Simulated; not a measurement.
The cost of calculations on HfBr3Cl

HfBr3Cl (SMILES [Cl][Hf]([Br])([Br])[Br]) has 5 atoms, and is taken here as neutral and with spin multiplicity 3, which need not be its ground state. A run at the r²SCAN-D4/def2-SVP level (146 basis functions) took 16 s, on 2 threads of an Arm Neoverse V2. Every run below took under five minutes.

Neighbour distances: Hf–Br 2.88 to 3.02 Å, Hf–Cl 2.64 Å. Single point, computed with an electronic-structure code. Settings: def2-SVP (146 functions); unrestricted; no search from other starts; core potential. r²SCAN-D4 took 16 s on 2 threads of an Arm Neoverse V2. Result: energy −8229.66049 hartree.

Another geometry was used too. Neighbour distances: Hf–Br 2.43 to 2.52 Å, Hf–Cl 2.36 Å. The geometry need not be a minimum. Single point, run with an electronic-structure code. Settings: def2-TZVP (221 functions); unrestricted; core potential. revPBE-D3(BJ)-ATM took 69 s on 4 threads of an Arm Neoverse V1. Result: energy −8230.16868 hartree.

The r²SCAN-D4/def2-SVP run was launched with:
    dft run input.yaml --threads 2 --pin off --max-ram 6090MiB --events-out events.jsonl --progress --plain --runs-dir runs

Each time is the wall time of a single run on a shared host, where other jobs can slow it. The program was a development build of December 2026, and later builds may differ in speed. Unless noted, its times include a search for a lower state from other starts. Results belong to these settings; their convergence is not shown here.
